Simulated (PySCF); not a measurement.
# What PBE0 and B3LYP cost for C3H12AsGa

C3H12AsGa (SMILES CC(C)[AsH2+][GaH3-]) has 17 atoms, and is taken here as neutral and with spin multiplicity 1. An NMR calculation at the B3LYP/pcSseg-1 level (193 basis functions) took 30 s in PySCF, on 1 thread of an Arm Neoverse V2. Every run below took under a minute.

Neighbour distances include: Ga–As 2.66 Å, C–As 1.99 Å, C–C 1.52 to 1.53 Å, As–H 1.50 Å. NMR calculations with field gradients, computed with PySCF 2.14.0 (with in-house routines). Settings: pcSseg-1 (193 functions); density fitting. Hardware for each run: 1 thread of an Arm Neoverse V2.
- B3LYP: 30 s; mean C shielding 150.7 ppm, mean H shielding 29.15 ppm, HOMO–LUMO gap 6.79 eV
- PBE0: 30 s; mean C shielding 157.3 ppm, mean H shielding 29.03 ppm, HOMO–LUMO gap 7.19 eV

No cost ratio is given, since the runs differ in settings.

Each time is the wall time of a single run on a shared host, where other jobs can slow it. Results belong to these settings; their convergence is not shown here.
